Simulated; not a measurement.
# What wPBEh and B3LYP5 cost for NbN3H5Cl

NbN3H5Cl has 10 atoms, and is taken here with a charge of +1 and with spin multiplicity 2. A run at the B3LYP5/def2-SVPD level (161 basis functions) finished in 7.0 s, on 4 threads of an Arm Neoverse V2. Every run below took under a minute.

Neighbour distances: Nb–Cl 2.34 Å, Nb–N 1.74 to 1.97 Å, N–H 1.01 Å. Single point with forces, computed with an electronic-structure code. Settings: def2-mTZVP (127 functions); unrestricted; core potential. wPBEh took 13 s on 4 threads of an Arm Neoverse V2. Result: energy −684.00725 hartree.

Another geometry was used too. Neighbour distances: Nb–Cl 2.32 Å, Nb–N 1.72 to 2.20 Å, N–H 0.86 to 1.16 Å. The geometry need not be a minimum. Single point, computed with an electronic-structure code. Settings: def2-SVPD (161 functions); unrestricted; core potential. B3LYP5 took 7.0 s on 4 threads of an Arm Neoverse V2. Result: energy −683.79665 hartree.

The B3LYP5/def2-SVPD run was launched with `dft run in.yaml --threads 4 --pin off --events-out ev --progress --plain --max-ram 10444MiB`.

Each time is the wall time of a single run on a shared host, where other jobs can slow it. The program was a development build of December 2026, and later builds may differ in speed. Unless noted, its times include a search for a lower state from other starts. Results belong to these settings; their convergence is not shown here.
